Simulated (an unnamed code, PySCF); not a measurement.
# Timings for C5H6F2O2: r²SCAN and more

C5H6F2O2 (SMILES FC(F)OC1C=COC1) has 15 atoms, and is taken here as neutral and with spin multiplicity 1. A TDDFT calculation at the PBE0/def2-SVPD level (240 basis functions) finished in PySCF.

Neighbour distances: C–F 1.34 to 1.36 Å, C–O 1.34 to 1.44 Å, C–C 1.33 to 1.54 Å, C–H 1.07 to 1.11 Å. Single points, computed with the unnamed code. Each one ran with 4 threads of an Arm Neoverse V1.
- r²SCAN-D4 (def2-SVP, 156 functions; no search from other starts): 2.3 s; energy −543.55995 hartree
- HF (STO-3G, 51 functions): 0.24 s; energy −534.26330 hartree

No ratio is drawn from the two times, since the runs differ in settings.

Another geometry was used too. Neighbour distances: C–F 1.36 Å, C–O 1.33 to 1.46 Å, C–C 1.33 to 1.54 Å, C–H 1.07 to 1.10 Å. TDDFT calculation with polarisability, computed with PySCF 2.14.0 (with in-house routines). Settings: def2-SVPD (240 functions); density fitting; PBE0 (6 singlets and 2 triplets). Result: lowest singlet excitation 6.26 eV, HOMO–LUMO gap 7.02 eV.

The r²SCAN-D4/def2-SVP run was launched with `dft run input.yaml --threads 4 --pin off --max-ram 7830MiB --events-out events.jsonl --progress --plain --runs-dir runs`.

Each time is the wall time of a single run on a host shared with other jobs, which makes it rough. The unnamed code was a development build of December 2026, and later builds may differ in speed. Unless noted, its times include a search for a lower state from other starts. Results belong to these settings; their convergence is not shown here.
